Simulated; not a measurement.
# C2H2AlN: results and run times by method

C2H2AlN (SMILES N#C[C][AlH2]) has 6 atoms, and is taken here as neutral and with spin multiplicity 3, which need not be its ground state. A run at the r²SCAN-D4/def2-SVP level (70 basis functions) finished in 1.6 s, on 2 threads of an Arm Neoverse V1. Every run below took under ten seconds.

Neighbour distances: Al–C 1.94 Å, C–N 1.18 Å, C–C 1.31 Å, Al–H 1.55 Å. Single points, computed with an electronic-structure code. Settings: unrestricted. Each one ran with 2 threads of an Arm Neoverse V1.
- r²SCAN-D4 (def2-SVP, 70 functions; no search from other starts): 1.6 s; energy −374.18750 hartree
- HF (STO-3G, 26 functions): 0.12 s; energy −368.65909 hartree

No ratio is drawn from the two times, since the runs differ in settings. ⟨S²⟩ of the unrestricted determinant reaches 2.42, against 2.00 for a pure spin state.

The r²SCAN-D4/def2-SVP run was launched with `dft run input.yaml --threads 2 --pin off --max-ram 4350MiB --events-out events.jsonl --progress --plain --runs-dir runs`.

Each time is the wall time of a single run on a shared host, where other jobs can slow it. The times of the program are those of a development build of December 2026. Unless noted, its times include a search for a lower state from other starts. Results belong to these settings; their convergence is not shown here.
